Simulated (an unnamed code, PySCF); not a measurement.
The cost of calculations on P2H3

P2H3 (SMILES [PH-]P) has 5 atoms, and is taken here with a charge of −1 and with spin multiplicity 3, which need not be its ground state. A run at the full CI/STO-3G level (21 basis functions) took 3.3 s in the unnamed code, on 1 thread of an Intel Xeon 6975P-C (Granite Rapids).

Neighbour distances: P–P 2.09 Å, P–H 1.37 to 1.40 Å. Single points, run with the unnamed code. Settings: STO-3G (21 functions); unrestricted. Each run used 1 thread of an Intel Xeon 6975P-C (Granite Rapids).

Method    Energy (hartree)  Correlation energy (hartree)  Wall time  Notes
PBE       −675.98599        –                             1.6 s
revPBE    −676.20383        –                             1.6 s
r²SCAN    −676.29961        –                             3.3 s
HF        −675.12844        –                             0.12 s
HSE06     −676.07839        –                             1.4 s
PBE0      −676.09260        –                             1.1 s
ωB97M-V   −676.38616        –                             11 s
B2PLYP    −676.01067        –                             1.2 s      10 frozen orbitals
MP2       −675.17107        −0.04262                      0.12 s     10 frozen orbitals
RPA@PBE   −675.24115        −0.13078                      2.2 s      10 frozen orbitals
CCSD(T)   −675.19224        −0.06379                      0.20 s     10 frozen orbitals
CCSDT     −675.19238        −0.06394                      0.40 s     10 frozen orbitals
CCSDT(Q)  −675.19239        −0.06394                      0.54 s     10 frozen orbitals
CCSDTQ    −675.19239        −0.06395                      24 s       10 frozen orbitals
full CI   −675.19238        –                             3.3 s      10 frozen orbitals

No ratio to PBE is drawn for the higher levels, because of different settings or searches for a lower state. CCSDTQ lies 0.15 millihartree below CCSD(T). A busy host probably lengthened the run of full CI.

The geometry is the same as above. Single points, computed with PySCF 2.14.0. Settings: STO-6G (21 functions); unrestricted. Each one ran with 1 thread of an Arm Neoverse V1.

Method   Energy (hartree)  Correlation energy (hartree)  Notes
PBE      −681.28283        –
r²SCAN   −681.60068        –
B3LYP    −681.64412        –
B2PLYP   −681.29307        –                             10 frozen orbitals
MP2      −680.42805        −0.04270                      10 frozen orbitals
CISD     −680.44704        −0.06169                      10 frozen orbitals
CCSD(T)  −680.44930        −0.06395                      10 frozen orbitals
CCSDT    −680.44945        −0.06410                      10 frozen orbitals

The highest filled level lies above zero in at least one run, where the extra charge is then held only by the finite basis. CCSDT lies 0.15 millihartree below CCSD(T).

The full CI/STO-3G run was launched with:
    dft run run.yaml --threads 1 --pin off --max-ram 2610MiB --events-out events.jsonl --progress --plain --runs-dir runs

Each time is the wall time of a single run on a shared host, where other jobs can slow it. The times of the unnamed code are those of a development build of December 2026. Unless noted, its times include a search for a lower state from other starts. Results belong to these settings; their convergence is not shown here.
